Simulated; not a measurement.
# C6H6BN: results and run times by method

C6H6BN (SMILES Bc1cc(C#C)c[nH]1) has 14 atoms, and is taken here as neutral and with spin multiplicity 1. A run at the CCSD(T)/def2-SVP level (142 basis functions) finished in 17 s, on 2 threads of an Intel Xeon 6975P-C (Granite Rapids).

Neighbour distances include: C–N 1.35 to 1.40 Å, C–C 1.22 to 1.42 Å, B–C 1.51 Å, N–H 1.01 Å. Single points, computed with an electronic-structure code. Each one ran with 2 threads of an Intel Xeon 6975P-C (Granite Rapids).

| Method | Basis | Energy (hartree) | Correlation energy (hartree) | Wall time | Notes |
| --- | --- | --- | --- | --- | --- |
| MP2 | def2-TZVPP (332 functions) | −311.09851 | −1.23226 | 12 s | 8 frozen orbitals |
| CCSD(T) | def2-SVP (142 functions) | −310.63366 | −1.10733 | 17 s | 8 frozen orbitals |

No ratio is drawn from the two times, since the runs differ in settings.

Another geometry was used too. Neighbour distances include: C–N 1.34 to 1.38 Å, C–C 1.20 to 1.41 Å, B–C 1.51 Å, N–H 1.01 Å. Single point, computed with an electronic-structure code. Settings: def2-SVP (142 functions); no search from other starts. r²SCAN-D4 took 1.6 s on 2 threads of an Intel Xeon 6975P-C (Granite Rapids). Result: energy −311.35347 hartree, HOMO–LUMO gap 3.54 eV.

The CCSD(T)/def2-SVP run was launched with `dft run input.yaml --threads 2 --pin off --max-ram 5220MiB --events-out events.jsonl --progress --plain --runs-dir runs`.

Each time is the wall time of a single run on a shared host, where other jobs can slow it. The times of the program are those of a development build of December 2026. Unless noted, its times include a search for a lower state from other starts. Results belong to these settings; their convergence is not shown here.
